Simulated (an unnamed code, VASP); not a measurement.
YN: results and run times by method

The system is a crystal of composition YN.

Cell: 2 atoms, space group F-43m, edges of 3.725 Å, angles of 60°, 18.27 Å³ per atom. Single points, computed with the unnamed code. Settings: no spin polarisation.

Method      Basis                                k mesh  Gap (eV)  Pressure (GPa)  Correlation energy (eV/atom)  Wall time  Hardware                                            Notes
PBE         PAW, 420 eV                          6×6×6   2.08      0.7             –                             0.46 s     4 threads, Arm Neoverse V2                          also forces, stress and fields on a grid
r²SCAN      PAW, 500 eV                          8×8×8   2.51      0.0             –                             2.0 s      2 threads, Arm Neoverse V2                          also forces, stress and bands on a path
HSE06       PAW, 420 eV                          6×6×6   3.06      −0.9            –                             35 s       2 threads, Arm Neoverse V1                          also forces, stress and bands on a path
PBE0        PAW, 420 eV                          6×6×6   3.75      −0.9            –                             34 s       2 threads, Arm Neoverse V1                          also forces, stress and bands on a path
RPA@PBE     norm-conserving potentials, 1240 eV  4×4×4   –         –               −13.990                       3.3 min    1 × NVIDIA H100 + 2 threads, AMD EPYC 7R13 (Zen 3)  response to 382 eV, extrapolated
G₀W₀@HSE06  PAW, 420 eV                          6×6×6   3.14      –               –                             26 s       1 × NVIDIA H100 + 2 threads, AMD EPYC 7R13 (Zen 3)  200 empty bands; screening to 180 eV; contour deformation
G₀W₀@PBE    PAW, 420 eV                          6×6×6   2.69      –               –                             14 s       1 × NVIDIA H100 + 2 threads, AMD EPYC 7R13 (Zen 3)  388 empty bands; screening to 260 eV; contour deformation
G₀W₀@PBE0   PAW, 420 eV                          6×6×6   3.36      –               –                             25 s       1 × NVIDIA H100 + 2 threads, AMD EPYC 7R13 (Zen 3)  200 empty bands; screening to 180 eV; contour deformation

No ratio to PBE is drawn for the higher levels, since the runs differ in hardware and settings. The gap is 0.98 eV wider with HSE06 than with PBE. The 3.14 eV of G₀W₀@HSE06 is a quasiparticle gap; its starting point has 3.06 eV.

Another cell: 2 atoms, space group F-43m, edges of 3.745 Å, angles of 60°, 18.57 Å³ per atom. Single points, run with VASP 6.6.1. Settings: no spin polarisation.

Method        Basis                        k mesh  Gap (eV)  Lowest direct exciton (eV)  Pressure (GPa)  Notes
PBE           PAW (N_GW, Y_sv_GW), 450 eV  4×4×4   2.04      –                           –
r²SCAN        PAW (N, Y_sv), 660 eV        8×8×8   2.47      –                           −1.9
PBE0          PAW (N, Y_sv), 520 eV        6×6×6   3.70      –                           −3.0
G₀W₀@PBE      PAW (N_GW, Y_sv_GW), 450 eV  4×4×4   2.54      –                           –               118 bands; screening to 120 eV; PRECFOCK = Fast
evGW₀@LDA     PAW (N_GW, Y_sv_GW), 500 eV  5×5×5   2.84      –                           –               57 bands; screening to 100 eV; 4 iterations; PRECFOCK = Fast
evGW₀@PBE     PAW (N_GW, Y_sv_GW), 450 eV  4×4×4   2.69      –                           –               118 bands; screening to 120 eV; 4 iterations; PRECFOCK = Fast
G₀W₀+BSE@PBE  PAW (N_GW, Y_sv_GW), 450 eV  4×4×4   2.58      2.28                        –               162 bands; screening to 150 eV; BSE over 4 filled and 6 empty bands; PRECFOCK = Fast in GW

The 2.54 eV of G₀W₀@PBE is a quasiparticle gap; its starting point has 2.04 eV. The exciton of G₀W₀+BSE@PBE is to be compared with that run's direct quasiparticle gap of 2.84 eV.

The starting cell is the same as just above. Relaxations of cell and atoms, run with the unnamed code. Settings: plane waves to 420 eV with PAW; no spin polarisation.

Method   k mesh  Relaxed volume (Å³/atom)  Gap (eV)  Wall time  Hardware                                            Notes
PBE      9×9×9   18.39                     2.12      4.7 s      2 threads, Arm Neoverse V1
HF       5×5×5   19.11                     9.68      52 s       1 × NVIDIA H100 + 2 threads, AMD EPYC 7R13 (Zen 3)  also fields on a grid
PBEsol0  5×5×5   17.77                     3.98      56 s       1 × NVIDIA H100 + 2 threads, AMD EPYC 7R13 (Zen 3)  also fields on a grid

No ratio to PBE is drawn for PBEsol0, since the runs differ in hardware and settings.

Starting cell: 2 atoms, space group F-43m, edges of 3.733 Å, angles of 60°, 18.39 Å³ per atom. Relaxations of cell and atoms, run with the unnamed code. Settings: an 8×8×8 k mesh; no spin polarisation. Each one ran with 2 threads of an Arm Neoverse V1.

Method  Basis        Relaxed volume (Å³/atom)  Gap (eV)  Wall time
PBEsol  PAW, 420 eV  17.84                     2.03      5.6 s
r²SCAN  PAW, 500 eV  18.27                     2.51      6.3 s

No cost ratio is given, since the runs differ in settings.

Each step of the G₀W₀+BSE@PBE run was launched with:
    mpirun -np 1 vasp_std > vasp.out

Times are wall-clock times, each measured once on a host shared with other jobs, which makes it rough. Other jobs may have used the GPU too. The times of the unnamed code are those of a development build of December 2026. Gaps are read on the k mesh, which can miss the band edges. Results belong to these settings; their convergence is not shown here.
